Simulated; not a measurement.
# How long does CCSD(T) take for C3H5N3O?

C3H5N3O (SMILES OCc1ncn[nH]1) has 12 atoms, and is taken here as neutral and with spin multiplicity 1. A run at the CCSD(T)/def2-SVP level (123 basis functions) needed 29 s, on 2 threads of an Arm Neoverse V2. Every run below took under a minute.

Neighbour distances include: C–O 1.41 Å, N–N 1.35 Å, C–N 1.32 to 1.36 Å, C–C 1.50 Å. Single points, computed with an electronic-structure code. Each one ran with 2 threads of an Arm Neoverse V2.

| Method | Basis | Energy (hartree) | Correlation energy (hartree) | Wall time | Notes |
| --- | --- | --- | --- | --- | --- |
| MP2 | def2-TZVPP (287 functions) | −356.15964 | −1.32066 | 10 s | 7 frozen orbitals |
| CCSD(T) | def2-SVP (123 functions) | −355.56690 | −1.14084 | 29 s | 7 frozen orbitals |

No ratio is drawn from the two times, since the runs differ in settings.

Another geometry was used too. Neighbour distances include: C–O 1.41 Å, N–N 1.34 Å, C–N 1.31 to 1.35 Å, C–C 1.49 Å. Single point, run with an electronic-structure code. Settings: def2-SVP (123 functions); no search from other starts. r²SCAN-D4 took 2.1 s on 2 threads of an Arm Neoverse V2. Result: energy −356.32849 hartree, HOMO–LUMO gap 5.78 eV.

The CCSD(T)/def2-SVP run was launched with `dft run input.yaml --threads 2 --pin off --max-ram 5220MiB --events-out events.jsonl --progress --plain --runs-dir runs`.

Each time is the wall time of a single run on a host shared with other jobs, which makes it rough. The times of the program are those of a development build of December 2026. Unless noted, its times include a search for a lower state from other starts. Results belong to these settings; their convergence is not shown here.
